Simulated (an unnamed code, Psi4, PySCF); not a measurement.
# What PBE and CCSD(T) cost for C2H4Sn

C2H4Sn has 7 atoms, and is taken here with a charge of +1 and with spin multiplicity 2. A run at the CCSD(T)/def2-TZVPP level (168 basis functions) took 4.5 min in the unnamed code, on 4 threads of an Arm Neoverse V2, building on an earlier run.

Neighbour distances: Sn–C 2.08 Å, C–C 1.21 Å, Sn–H 1.70 Å, C–H 1.07 Å. Single points, computed with the unnamed code. Settings: unrestricted; no search from other starts; core potential; started from an earlier run. Each run used 4 threads of an Arm Neoverse V2.

| Method | Basis | Energy (hartree) | Correlation energy (hartree) | Wall time | Notes |
| --- | --- | --- | --- | --- | --- |
| PBE-D4 | def2-TZVP (136 functions) | −292.36485 | – | 3.1 s |  |
| r²SCAN-D4 | def2-TZVP (136 functions) | −292.50468 | – | 6.5 s |  |
| PBE0-D4 | def2-TZVP (136 functions) | −292.37528 | – | 3.5 s |  |
| CCSD(T) | def2-TZVPP (168 functions) | −291.64873 | −0.62680 | 4.5 min | 6 frozen orbitals |

No ratio to PBE-D4/def2-TZVP is drawn for r²SCAN-D4/def2-TZVP, PBE0-D4/def2-TZVP or CCSD(T)/def2-TZVPP, because of different settings or a start from an earlier run.

Another geometry was used too. Neighbour distances: Sn–C 2.06 Å, C–C 1.20 Å, Sn–H 1.65 Å, C–H 1.05 Å. Single points, run with Psi4 1.11. Settings: def2-SVP (74 functions); unrestricted; core potential. Each one ran with 1 thread of an Intel Xeon Platinum 8488C (Sapphire Rapids).

| Method | Energy (hartree) | Notes |
| --- | --- | --- |
| ωB97X-V | −292.31579 |  |
| DSD-PBEP86 | −291.71601 | 6 frozen orbitals; density fitting for correlation |

The geometry is the same as just above. Single point, computed with PySCF 2.14.0. Settings: x2c-TZVPPall (178 functions); unrestricted; sfX2C; MP2 (20 frozen orbitals). Result: energy −6252.19021 hartree, correlation energy −0.59388 hartree.

The CCSD(T)/def2-TZVPP run was launched with `dft run in.yaml --threads 4 --pin off --events-out ev --progress --plain --max-ram 3916MiB`.

Each time is the wall time of a single run on a shared host, where other jobs can slow it. The unnamed code was a development build of December 2026, and later builds may differ in speed. Results belong to these settings; their convergence is not shown here.
